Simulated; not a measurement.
The cost of calculations on GeNH4

GeNH4 has 6 atoms, and is taken here as neutral and with spin multiplicity 4, which need not be its ground state. A run at the CCSDT(Q)/cc-pVDZ level (61 basis functions) took 30 s, on 1 thread of an Intel Xeon 6975P-C (Granite Rapids). Every run below took under a minute.

Neighbour distances: Ge–H 1.53 Å, N–H 1.04 Å. No bond of normal length joins GeH3 and NH, which come within 2.22 Å. The geometry need not be a minimum. Single points, run with an electronic-structure code. Each one ran with 1 thread of an Intel Xeon 6975P-C (Granite Rapids).

Method          Basis                   Energy (hartree)  Correlation energy (hartree)  Wall time  Notes
BLYP            cc-pVDZ (61 functions)  −2133.96115       –                             0.81 s     unrestricted
PBE             cc-pVDZ (61 functions)  −2133.53806       –                             0.84 s     unrestricted
B97M-V          cc-pVDZ (61 functions)  −2133.53390       –                             3.4 s      unrestricted
r²SCAN          cc-pVDZ (61 functions)  −2133.89507       –                             2.0 s      unrestricted
HF              cc-pVDZ (61 functions)  −2131.98988       –                             0.60 s     unrestricted
B3LYP           cc-pVDZ (61 functions)  −2133.98539       –                             1.3 s      unrestricted
PBE0            cc-pVDZ (61 functions)  −2133.60693       –                             1.3 s      unrestricted
ωB97M-V         cc-pVDZ (61 functions)  −2133.77941       –                             4.4 s      unrestricted
B2PLYP          cc-pVDZ (61 functions)  −2133.45486       –                             1.5 s      15 frozen orbitals; unrestricted
MP2             6-31G* (58 functions)   −2131.89426       −0.17248                      1.1 s      15 frozen orbitals; unrestricted; also forces
RPA@PBE         cc-pVDZ (61 functions)  −2132.37190       −0.41253                      1.2 s      15 frozen orbitals; unrestricted
SC-NEVPT2(5,5)  cc-pVDZ (61 functions)  −2132.19066       –                             1.8 s      frozen core; restricted open-shell
CCSD(T)         cc-pVDZ (61 functions)  −2132.23798       −0.24810                      1.4 s      15 frozen orbitals; unrestricted
CCSDT           STO-3G (27 functions)   −2107.77519       −0.07278                      0.54 s     15 frozen orbitals; unrestricted; no search from other starts; density fitting
CCSDT(Q)        cc-pVDZ (61 functions)  −2132.23909       −0.24921                      30 s       15 frozen orbitals; unrestricted

No ratio to PBE/cc-pVDZ is drawn for the higher levels, because of different settings or searches for a lower state. CCSDT(Q)/cc-pVDZ lies 1.11 millihartree below CCSD(T)/cc-pVDZ.

The CCSDT(Q)/cc-pVDZ run was launched with:
    dft run in.yaml --threads 1 --pin off --events-out ev --progress --plain --max-ram 2393MiB

Each time is the wall time of a single run on a shared host, where other jobs can slow it. The times of the program are those of a development build of December 2026. Unless noted, its times include a search for a lower state from other starts. The results hold for the settings shown, and need not be converged.
